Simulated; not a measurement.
# CH8N3Ta at 2 levels of theory: results, times and hardware

CH8N3Ta has 13 atoms, and is taken here with a charge of +1 and with spin multiplicity 2. A run at the PBE0-D3(BJ)/def2-TZVPP level (292 basis functions) took 1.7 min, on 4 threads of an Arm Neoverse V1. Every run below took under five minutes.

Neighbour distances: Ta–N 1.77 to 1.99 Å, Ta–C 2.18 Å, N–H 1.01 Å, C–H 1.09 to 1.10 Å. Single points with forces, computed with an electronic-structure code. Settings: unrestricted; core potential. Hardware for each run: 4 threads of an Arm Neoverse V1.

| Method | Basis | Energy (hartree) | Wall time |
| --- | --- | --- | --- |
| CAM-B3LYP | def2-mTZVP (136 functions) | −263.86814 | 13 s |
| PBE0-D3(BJ) | def2-TZVPP (292 functions) | −263.83287 | 1.7 min |

No cost ratio is given, since the runs differ in settings.

The PBE0-D3(BJ)/def2-TZVPP run was launched with `dft run in.yaml --threads 4 --pin off --events-out ev --progress --plain --max-ram 11315MiB`.

Each time is the wall time of a single run on a host shared with other jobs, which makes it rough. The times of the program are those of a development build of December 2026. Unless noted, its times include a search for a lower state from other starts. Results belong to these settings; their convergence is not shown here.
